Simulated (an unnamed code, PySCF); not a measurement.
# CH6NO2: results and run times by method

CH6NO2 (SMILES O.[H][O+]=CN) has 10 atoms, and is taken here with a charge of +1 and with spin multiplicity 1.

Neighbour distances include: C–O 1.28 Å, C–N 1.29 Å, O–H 0.96 to 0.97 Å, N–H 1.01 to 1.02 Å. No bond of normal length joins CH4NO and H2O, which come within 2.33 Å. Single points, run with the unnamed code. Each one ran with 2 threads of an Intel Xeon Platinum 8488C (Sapphire Rapids).

| Method | Basis | Energy (hartree) | Wall time | Notes |
| --- | --- | --- | --- | --- |
| r²SCAN-D4 | def2-SVP (86 functions) | −246.35148 | 0.70 s | no search from other starts |
| HF | STO-3G (26 functions) | −242.08875 | 0.10 s |  |

No cost ratio is given, since the runs differ in settings.

Another geometry was used too. Neighbour distances include: C–O 1.26 Å, C–N 1.30 Å, O–H 0.96 to 1.03 Å, N–H 1.01 to 1.02 Å. No bond of normal length joins H2O and CH4NO, which come within 1.46 Å. TDDFT calculation with polarisability, run with PySCF 2.14.0 (with in-house routines). Settings: def2-SVPD (134 functions); density fitting; CAM-B3LYP (6 singlets and 2 triplets). Result: lowest singlet excitation 7.70 eV, HOMO–LUMO gap 11.26 eV.

The r²SCAN-D4/def2-SVP run was launched with `dft run input.yaml --threads 2 --pin off --max-ram 4350MiB --events-out events.jsonl --progress --plain --runs-dir runs`.

Times are wall-clock times, each measured once on a host shared with other jobs, which makes it rough. The times of the unnamed code are those of a development build of December 2026. Unless noted, its times include a search for a lower state from other starts. The results hold for the settings shown, and need not be converged.
